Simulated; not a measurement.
Timings for B2SiH4OF: r²SCAN, CCSD(T) and more

B2SiH4OF (SMILES B[SiH]OBF) has 9 atoms, and is taken here as neutral and with spin multiplicity 2. A run at the CCSD(T)/def2-SVP level (94 basis functions) took 21 s, on 2 threads of an Arm Neoverse V2. Every run below took under a minute.

Neighbour distances include: Si–O 1.67 Å, B–Si 1.91 Å, B–F 1.33 Å, B–O 1.35 Å. Single points, computed with an electronic-structure code. Settings: unrestricted. Each run used 2 threads of an Arm Neoverse V2.

Method   Basis                       Energy (hartree)  Correlation energy (hartree)  Dipole (D)  Wall time  Notes
PBE0     def2-TZVPD (233 functions)  −516.47226        –                             1.59        11 s       also forces
MP2      def2-TZVPP (222 functions)  −515.91329        −0.77841                      –           6.6 s      9 frozen orbitals
CCSD(T)  def2-SVP (94 functions)     −515.42178        −0.66915                      –           21 s       9 frozen orbitals

No ratio to PBE0/def2-TZVPD is drawn for MP2/def2-TZVPP or CCSD(T)/def2-SVP, since the runs differ in settings.

Another geometry was used too. Neighbour distances include: Si–O 1.65 Å, B–Si 1.87 Å, B–F 1.34 Å, B–O 1.30 Å. Single point, computed with an electronic-structure code. Settings: def2-SVP (94 functions); unrestricted; no search from other starts. r²SCAN-D4 took 3.3 s on 2 threads of an Arm Neoverse V2. Result: energy −516.32366 hartree.

The CCSD(T)/def2-SVP run was launched with:
    dft run input.yaml --threads 2 --pin off --max-ram 4350MiB --events-out events.jsonl --progress --plain --runs-dir runs

Times are wall-clock times, each measured once on a host shared with other jobs, which makes it rough. The times of the program are those of a development build of December 2026. Unless noted, its times include a search for a lower state from other starts. Results belong to these settings; their convergence is not shown here.
